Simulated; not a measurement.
# What r²SCAN and B2GP-PLYP cost for C2H5FO2

C2H5FO2 (SMILES COC(O)F) has 10 atoms, and is taken here as neutral and with spin multiplicity 3, which need not be its ground state. A run at the B2GP-PLYP/ANO-RCC-VTZP level (220 basis functions) finished in 49 s, on 4 threads of an Arm Neoverse V1. Every run below took under a minute.

Neighbour distances: C–F 1.36 Å, C–O 1.37 to 1.41 Å, O–H 0.97 Å, C–H 1.09 to 1.10 Å. Single point with forces, computed with an electronic-structure code. Settings: ANO-RCC-VTZP (220 functions); unrestricted; scalar-relativistic. B2GP-PLYP (5 frozen orbitals) took 49 s on 4 threads of an Arm Neoverse V1. Result: energy −329.31955 hartree.

Another geometry was used too. Neighbour distances: C–F 1.40 Å, C–O 1.34 to 1.42 Å, O–H 0.97 Å, C–H 1.09 to 1.10 Å. Single point, run with an electronic-structure code. Settings: def2-SVP (95 functions); unrestricted; no search from other starts. r²SCAN-D4 took 2.5 s on 2 threads of an Intel Xeon at 2.7 GHz. Result: energy −328.77147 hartree.

The B2GP-PLYP/ANO-RCC-VTZP run was launched with `dft run in.yaml --threads 4 --pin off --events-out ev --progress --plain --max-ram 10444MiB`.

Each time is the wall time of a single run on a shared host, where other jobs can slow it. The times of the program are those of a development build of December 2026. Unless noted, its times include a search for a lower state from other starts. The results hold for the settings shown, and need not be converged.
